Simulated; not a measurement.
# Timings for P5: PBE, CCSD(T) and more

P5 has 5 atoms, and is taken here with a charge of −1 and with spin multiplicity 1. A run at the CCSD(T)/def2-TZVPPD level (240 basis functions) needed 4.9 min, on 4 threads of an Arm Neoverse V1, building on an earlier run. Every run below took under ten minutes.

Neighbour distances: P–P 2.10 Å. Single points, run with an electronic-structure code. Settings: no search from other starts. Each one ran with 4 threads of an Arm Neoverse V1.

| Method | Basis | Energy (hartree) | Correlation energy (hartree) | HOMO–LUMO gap (eV) | Wall time | Notes |
| --- | --- | --- | --- | --- | --- | --- |
| PBE-D4 | def2-TZVPD (215 functions) | −1706.21523 | – | 2.96 | 2.6 s | started from an earlier run |
| revPBE-D4 | def2-TZVPD (215 functions) | −1706.68820 | – | 2.97 | 2.5 s | started from an earlier run |
| r²SCAN-D4 | def2-TZVPD (215 functions) | −1706.84637 | – | 3.20 | 6.0 s | started from an earlier run |
| HF | 6-31G (65 functions) | −1703.51291 | – | 9.19 | 0.35 s |  |
| HSE06-D4 | def2-TZVPD (215 functions) | −1706.30341 | – | 3.86 | 4.2 s | started from an earlier run |
| PBE0-D4 | def2-TZVPD (215 functions) | −1706.33655 | – | 4.60 | 4.3 s | started from an earlier run |
| ωB97M-V | def2-TZVPD (215 functions) | −1706.86300 | – | 8.13 | 12 s | started from an earlier run |
| PBE-QIDH | def2-TZVPD (215 functions) | −1705.88473 | – | – | 7.5 s | 25 frozen orbitals; started from an earlier run |
| MP2 | def2-TZVPD (215 functions) | −1704.57993 | −0.74896 | – | 3.5 s | 25 frozen orbitals; started from an earlier run |
| RPA@PBE | def2-TZVPD (215 functions) | −1704.96603 | −1.20224 | – | 4.8 s | 25 frozen orbitals; started from an earlier run |
| CCSD(T) | def2-TZVPPD (240 functions) | −1704.66964 | −0.83843 | – | 4.9 min | 25 frozen orbitals; started from an earlier run |

No ratio to PBE-D4/def2-TZVPD is drawn for the higher levels, because of different settings or a start from an earlier run.

The CCSD(T)/def2-TZVPPD run was launched with `dft run in.yaml --threads 4 --pin off --events-out ev --progress --plain --max-ram 3916MiB`.

Each time is the wall time of a single run on a shared host, where other jobs can slow it. The program was a development build of December 2026, and later builds may differ in speed. The results hold for the settings shown, and need not be converged.
